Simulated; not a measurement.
WMo31S64 at 3 levels of theory: results, times and hardware

The system is a supercell of composition WMo31S64 with a charge of +1 per cell. A run at the HSE06 level (96 atoms, 1×1×1 shifted k mesh) finished in 97 s, on one NVIDIA H100 GPU and 4 threads of an AMD EPYC 7R13 (Zen 3), building on an earlier run. Every run below took under five minutes.

Cell: 96 atoms, edges of 12.489, 12.489 and 12.083 Å, angles of 90°, 90° and 120°, 17.00 Å³ per atom. Single points with forces, run with an electronic-structure code. Settings: spin-polarised; total moment held. Hardware for each run: one NVIDIA H100 GPU and 4 threads of an AMD EPYC 7R13 (Zen 3).

Method  Basis                         k mesh         Gap (eV)  Largest force (eV/Å)  Net moment (μB)  Wall time  Notes
PBE     PAW (an earlier set), 420 eV  2×2×2 shifted  none      0.029                 1.00             45 s       started from an earlier run; also populations, field gradients and analysis of states
r²SCAN  PAW (an earlier set), 500 eV  1×1×1 shifted  0.05      0.243                 1.00             10 s
HSE06   PAW (an earlier set), 420 eV  1×1×1 shifted  –         0.561                 –                97 s       started from an earlier run; also populations, field gradients and analysis of states

No ratio to PBE is drawn for r²SCAN or HSE06, since the runs differ in settings. At one k point in this cell, the results of HSE06 may be off.

Each time is the wall time of a single run on a shared host, where other jobs can slow it. Other jobs may have used the GPU too. The program was a development build of December 2026, and later builds may differ in speed. With spin, its times can include a search for a lower state. Gaps lie between the cell's highest filled and lowest empty level on the k mesh. The results hold for the settings shown, and need not be converged.
